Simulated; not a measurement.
What PBE and B2PLYP cost for Fe2O

Fe2O has 3 atoms, and is taken here with a charge of −1 and with spin multiplicity 8, which need not be its ground state. A run at the B2PLYP/def2-TZVPPD level finished in 51 s, on 4 threads of an AMD EPYC 9R45 (Zen 5). Every run below took under five minutes.

Neighbour distances: Fe–Fe 2.36 Å, Fe–O 1.74 to 1.82 Å. Single points, computed with an electronic-structure code. Settings: def2-TZVPPD; unrestricted. Each run used 4 threads of an AMD EPYC 9R45 (Zen 5).

Method     Energy (hartree)  Wall time  Notes
PBE-D4     −2602.20173       20 s
r²SCAN-D4  −2602.65836       59 s
B3LYP-D4   −2602.78194       25 s
PBE0-D4    −2602.17777       35 s
ωB97M-V    −2602.52999       2.0 min
B2PLYP     −2602.30113       51 s       11 frozen orbitals

No ratio to PBE-D4 is drawn for the higher levels, because of searches for a lower state. ⟨S²⟩ of the unrestricted determinant reaches 16.71, against 15.75 for a pure spin state.

The B2PLYP run was launched with:
    dft run input.yaml --threads 4 --pin off --max-ram 10240MiB --backend cpu --events-out ev --progress --plain --runs-dir out

Times are wall-clock times, each measured once on a shared host, where other jobs can slow it. The times of the program are those of a development build of December 2026. Unless noted, its times include a search for a lower state from other starts. The results hold for the settings shown, and need not be converged.
